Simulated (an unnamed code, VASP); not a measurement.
# ZrOsP: results and run times by method

The system is a crystal of composition ZrOsP. A relaxation of cell and atoms at the r²SCAN level (12 atoms, 4×7×3 k mesh) took 5.9 min in the unnamed code, on 2 threads of an Arm Neoverse V1, building on an earlier run.

Starting cell: 12 atoms, space group Pnma, edges of 6.706, 3.477 and 8.119 Å, angles of 90°, 15.77 Å³ per atom. Relaxation of cell and atoms, computed with the unnamed code. Further output: DOS, Bader charges, populations and fields on a grid. Settings: plane waves to 500 eV with PAW; a 4×7×3 k mesh; no spin polarisation; started from an earlier run. r²SCAN took 5.9 min on 2 threads of an Arm Neoverse V1. Result: relaxed volume 15.37 Å³/atom, no gap.

Starting cell: 12 atoms, space group Pnma, edges of 6.458, 3.916 and 7.299 Å, angles of 90°, 15.39 Å³ per atom. Relaxation of cell and atoms, computed with VASP 6.6.1. Settings: plane waves to 600 eV with PAW (Os, P, Zr_sv); a 4×4×4 k mesh; no spin polarisation; PBEsol. Result: relaxed volume 15.16 Å³/atom, no gap.

The r²SCAN run was launched with `dft run input.yaml --threads 2 --pin off --max-ram 3584MiB --backend cpu --events-out ev --progress --plain --runs-dir out`.

Times are wall-clock times, each measured once on a shared host, where other jobs can slow it. The unnamed code was a development build of December 2026, and later builds may differ in speed. Results belong to these settings; their convergence is not shown here.
